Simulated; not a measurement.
# Timings for C2H2AlLi: HF and r²SCAN

C2H2AlLi (SMILES [Li][AlH][C]#C) has 6 atoms, and is taken here as neutral and with spin multiplicity 1. A run at the r²SCAN-D4/def2-SVP level (65 basis functions) finished in 1.0 s, on 2 threads of an Arm Neoverse V1. Every run below took under ten seconds.

Neighbour distances include: Al–C 1.97 Å, Li–Al 2.49 Å, C–C 1.22 Å, Al–H 1.63 Å. Single points, run with an electronic-structure code. Hardware for each run: 2 threads of an Arm Neoverse V1.
- r²SCAN-D4 (def2-SVP, 65 functions; no search from other starts): 1.0 s; energy −327.04527 hartree
- HF (STO-3G, 26 functions): 0.10 s; energy −322.24139 hartree

No ratio is drawn from the two times, since the runs differ in settings.

The r²SCAN-D4/def2-SVP run was launched with `dft run input.yaml --threads 2 --pin off --max-ram 4350MiB --events-out events.jsonl --progress --plain --runs-dir runs`.

Each time is the wall time of a single run on a host shared with other jobs, which makes it rough. The program was a development build of December 2026, and later builds may differ in speed. Unless noted, its times include a search for a lower state from other starts. The results hold for the settings shown, and need not be converged.
